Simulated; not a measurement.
# What r²SCAN and HSE06 cost for PtSi11C12

The system is a supercell of composition PtSi11C12 with a charge of +1 per cell. A run at the HSE06 level (24 atoms, 1×1×1 shifted k mesh) took 7.3 s, on one NVIDIA H100 GPU and 4 threads of an AMD EPYC 7R13 (Zen 3).

Cell: 24 atoms, edges of 6.162, 6.162 and 9.242 Å, angles of 60°, 10.34 Å³ per atom. Single points with forces, populations and analysis of states, run with an electronic-structure code. Settings: a 1×1×1 shifted k mesh; spin-polarised; symmetry off.

| Method | Basis | Gap (eV) | Largest force (eV/Å) | Net moment (μB) | Wall time | Hardware |
| --- | --- | --- | --- | --- | --- | --- |
| r²SCAN | PAW, 500 eV | 0.46 | 0.240 | 1.00 | 15 s | 4 threads, AMD EPYC 7R13 (Zen 3) |
| HSE06 | PAW, 420 eV | – | 0.203 | – | 7.3 s | 1 × NVIDIA H100 + 4 threads, AMD EPYC 7R13 (Zen 3) |

No ratio is drawn from the two times, since the runs differ in hardware and settings. At one k point in this cell, the results of HSE06 may be off.

The HSE06 run was launched with `dft run in.yaml --threads 4 --pin off --max-ram 42750MiB --runs-dir r --events-out ev --progress --plain --backend cuda --devices 0, --max-vram 37GiB`.

Times are wall-clock times, each measured once on a shared host, where other jobs can slow it. Other jobs may have used the GPU too. The program was a development build of December 2026, and later builds may differ in speed. With spin, its times can include a search for a lower state. Gaps lie between the cell's highest filled and lowest empty level on the k mesh. The 1×1×1 mesh is coarse, and a denser one would cost more. Results belong to these settings; their convergence is not shown here.
